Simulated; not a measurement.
C5H5Na: results and run times by method

C5H5Na has 11 atoms, and is taken here as neutral and with spin multiplicity 1. A run at the r²SCAN-D4/def2-SVP level (110 basis functions) finished in 7.5 s, on 2 threads of an AMD EPYC (Zen 3). Every run below took under ten seconds.

Neighbour distances: Na–C 2.24 to 2.74 Å, C–C 1.32 to 1.46 Å, C–H 1.08 Å. Single points, computed with an electronic-structure code. Hardware for each run: 2 threads of an AMD EPYC (Zen 3).

Method     Basis                     Energy (hartree)  Wall time  Notes
r²SCAN-D4  def2-SVP (110 functions)  −355.36553        7.5 s      no search from other starts
HF         STO-3G (39 functions)     −349.60763        1.1 s

No cost ratio is given, since the runs differ in settings.

The r²SCAN-D4/def2-SVP run was launched with:
    dft run input.yaml --threads 2 --pin off --max-ram 4350MiB --events-out events.jsonl --progress --plain --runs-dir runs

Each time is the wall time of a single run on a host shared with other jobs, which makes it rough. The program was a development build of December 2026, and later builds may differ in speed. Unless noted, its times include a search for a lower state from other starts. The results hold for the settings shown, and need not be converged.
